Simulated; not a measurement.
# How long does B3LYP take for AlGeH5Te?

AlGeH5Te (SMILES [GeH3][AlH][TeH]) has 8 atoms, and is taken here as neutral and with spin multiplicity 1. A geometry optimisation at the B3LYP-D4/def2-mTZVP level (109 basis functions) took 49 s, on 2 threads of an AMD EPYC 7R43 (Zen 3). Every run below took under five minutes.

Neighbour distances at the start include: Al–Te 2.61 Å, Al–Ge 2.38 Å, Te–H 1.76 Å, Ge–H 1.50 to 1.60 Å. Geometry optimisations, computed with an electronic-structure code. Settings: core potential.

| Method | Basis | Energy (hartree) | Dipole (D) | Wall time | Hardware |
| --- | --- | --- | --- | --- | --- |
| PBE-D4 | def2-SVPD (137 functions) | −2589.67479 | 0.35 | 29 s | 2 threads, AMD EPYC 9R14 (Zen 4) |
| B3LYP-D4 | def2-mTZVP (109 functions) | −2590.65292 | 0.51 | 49 s | 2 threads, AMD EPYC 7R43 (Zen 3) |
| r²SCANh-D4 | def2-SVP (101 functions) | −2590.19059 | 0.56 | 2.3 min | 2 threads, Arm Neoverse N1 |

No ratio to PBE-D4/def2-SVPD is drawn for B3LYP-D4/def2-mTZVP or r²SCANh-D4/def2-SVP, since the runs differ in hardware and settings.

The B3LYP-D4/def2-mTZVP run was launched with `dft run input.yaml --threads 2 --pin off --max-ram 3072MiB --backend cpu --events-out ev --progress --plain --runs-dir out`.

Each time is the wall time of a single run on a shared host, where other jobs can slow it. The times of the program are those of a development build of December 2026. Unless noted, its times include a search for a lower state from other starts. Results belong to these settings; their convergence is not shown here.
